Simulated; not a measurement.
# The cost of calculations on CH3F2InO

CH3F2InO (SMILES O[CH2][In]([F])[F]) has 8 atoms, and is taken here as neutral and with spin multiplicity 3, which need not be its ground state. A run at the ωB97M-V/def2-mTZVP level (126 basis functions) needed 1.8 min, on 2 threads of an AMD EPYC 7R13 (Zen 3).

Neighbour distances include: In–F 1.93 to 1.98 Å, In–C 2.17 Å, C–O 1.39 Å, O–H 0.97 Å. Single point with forces, run with an electronic-structure code. Settings: x2c-TZVPPall (226 functions); unrestricted. BLYP-D4 took 29 s on 2 threads of an AMD EPYC 7R13 (Zen 3). Result: energy −6196.33646 hartree, dipole 5.26 D.

Another geometry was used too. Neighbour distances include: In–F 1.88 to 2.01 Å, In–C 2.19 Å, C–O 1.36 Å, O–H 0.96 Å. The geometry need not be a minimum. Single point with forces, computed with an electronic-structure code. Settings: def2-mTZVP (126 functions); unrestricted; core potential. ωB97M-V took 1.8 min on 2 threads of an AMD EPYC 7R13 (Zen 3). Result: energy −504.82454 hartree, dipole 5.89 D.

The ωB97M-V/def2-mTZVP run was launched with `dft run in.yaml --threads 2 --pin off --events-out ev --progress --plain --max-ram 32768MiB --backend cpu`.

Each time is the wall time of a single run on a host shared with other jobs, which makes it rough. The program was a development build of December 2026, and later builds may differ in speed. Unless noted, its times include a search for a lower state from other starts. The results hold for the settings shown, and need not be converged.
